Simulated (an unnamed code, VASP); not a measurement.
# The cost of calculations on FeSi32C32

The system is a supercell of composition FeSi32C32 with a charge of +1 per cell. A run at the HSE06 level (65 atoms, 1×1×1 k mesh) took 26 min in VASP, with 4 MPI ranks on an AMD EPYC 7R13 (Zen 3).

Cell: 65 atoms, edges of 8.714 Å, angles of 90°, 10.18 Å³ per atom. Single points with forces and populations, run with the unnamed code. Settings: spin-polarised. Each one ran with one NVIDIA H100 GPU and 2 threads of an AMD EPYC 7R13 (Zen 3).

| Method | Basis | k mesh | Gap (eV) | Largest force (eV/Å) | Net moment (μB) | Notes |
| --- | --- | --- | --- | --- | --- | --- |
| PBE | PAW, 420 eV | 1×1×1 shifted | 0.35 | 0.188 | 3.00 | symmetry off; also analysis of states |
| PBEsol | PAW, 420 eV | 3×3×3 | none | 0.209 | 3.00 |  |
| r²SCAN | PAW, 500 eV | 1×1×1 shifted | 0.74 | 0.256 | 3.00 | symmetry off; also analysis of states |

No ratio to PBE is drawn for r²SCAN, since the runs differ in settings.

The cell is the same as above. Single points with forces, stress and populations, computed with VASP 6.6.1. Settings: plane waves to 520 eV with PAW (C, Fe, Si); a 1×1×1 k mesh; spin-polarised.

| Method | Largest force (eV/Å) | Net moment (μB) | Wall time | Hardware | Notes |
| --- | --- | --- | --- | --- | --- |
| PBEsol | 0.691 | 2.99 | 14 min | 1 MPI rank, Intel Xeon |  |
| HSE06 | 0.697 | 3.00 | 26 min | 4 MPI ranks, AMD EPYC 7R13 (Zen 3) | PRECFOCK = Fast |

No cost ratio is given, since the runs differ in hardware and settings. The forces show that the atoms are well away from equilibrium. The time of HSE06 includes a first step with PBE, which took 4.3 min. A busy host probably lengthened the run of HSE06.

Each step of the HSE06 run was launched with `mpirun -np 4 vasp_gam > vasp.out`.

Each time is the wall time of a single run on a shared host, where other jobs can slow it. The unnamed code was a development build of December 2026. Gaps lie between the cell's highest filled and lowest empty level on the k mesh. The 1×1×1 mesh is coarse, and a denser one would cost more. Results belong to these settings; their convergence is not shown here.
